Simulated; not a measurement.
TiCl2 at 3 levels of theory: results, times and hardware

The system is a crystal of composition TiCl2. A relaxation of cell and atoms at the r²SCAN level (6 atoms, 6×6×10 k mesh) finished in 6.4 min, on 1 thread of an Intel Xeon Platinum 8488C (Sapphire Rapids).

Starting cell: 6 atoms, space group P4_2/mnm, edges of 5.899, 5.899 and 3.893 Å, angles of 90°, 22.57 Å³ per atom. Relaxations of cell and atoms, run with an electronic-structure code. Further output: populations and fields on a grid. Settings: a 6×6×10 k mesh; spin-polarised.

Method  Basis        Relaxed volume (Å³/atom)  Gap (eV)  Net moment (μB)  Wall time  Hardware
PBE     PAW, 420 eV  22.03                     none      4.00             4.0 min    1 thread, Arm Neoverse V1
PBEsol  PAW, 420 eV  20.68                     none      3.96             4.1 min    1 thread, Arm Neoverse V2
r²SCAN  PAW, 500 eV  22.40                     0.49      4.00             6.4 min    1 thread, Intel Xeon Platinum 8488C (Sapphire Rapids)

No ratio to PBE is drawn for r²SCAN, since the runs differ in hardware and settings.

The r²SCAN run was launched with:
    dft run input.yaml --threads 1 --pin off --max-ram 2560MiB --backend cpu --events-out ev --progress --plain --runs-dir out

Times are wall-clock times, each measured once on a host shared with other jobs, which makes it rough. The program was a development build of December 2026, and later builds may differ in speed. With spin, its times can include a search for a lower state. Gaps are read on the k mesh, which can miss the band edges. Some runs may not have reached the lowest state. The results hold for the settings shown, and need not be converged.
